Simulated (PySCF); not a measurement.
# Timings for C5H7NO: ωB97X-D and PBE0

C5H7NO (SMILES C=C=C(C)C(N)=O) has 14 atoms, and is taken here as neutral and with spin multiplicity 1. An NMR calculation at the PBE0/pcSseg-1 level (154 basis functions) finished in 26 s in PySCF, on 1 thread of an Intel Xeon Platinum 8259CL (Cascade Lake).

Neighbour distances include: C–O 1.22 Å, C–N 1.35 Å, C–C 1.31 to 1.51 Å, N–H 1.01 Å. TDDFT calculation with polarisability, run with PySCF 2.14.0 (with in-house routines). Settings: def2-SVPD (199 functions); density fitting; continuum solvent, dichloromethane. ωB97X-D (6 singlets) took 48 s on 1 thread of an Intel Xeon Platinum 8259CL (Cascade Lake). Result: lowest singlet excitation 5.11 eV, HOMO–LUMO gap 10.21 eV.

The geometry is the same as above. NMR calculation, computed with PySCF 2.14.0 (with in-house routines). Settings: pcSseg-1 (154 functions); density fitting; continuum solvent, dichloromethane. PBE0 took 26 s on 1 thread of an Intel Xeon Platinum 8259CL (Cascade Lake). Result: mean C shielding 65.3 ppm, mean H shielding 27.29 ppm, HOMO–LUMO gap 6.69 eV.

Each time is the wall time of a single run on a host shared with other jobs, which makes it rough. The results hold for the settings shown, and need not be converged.
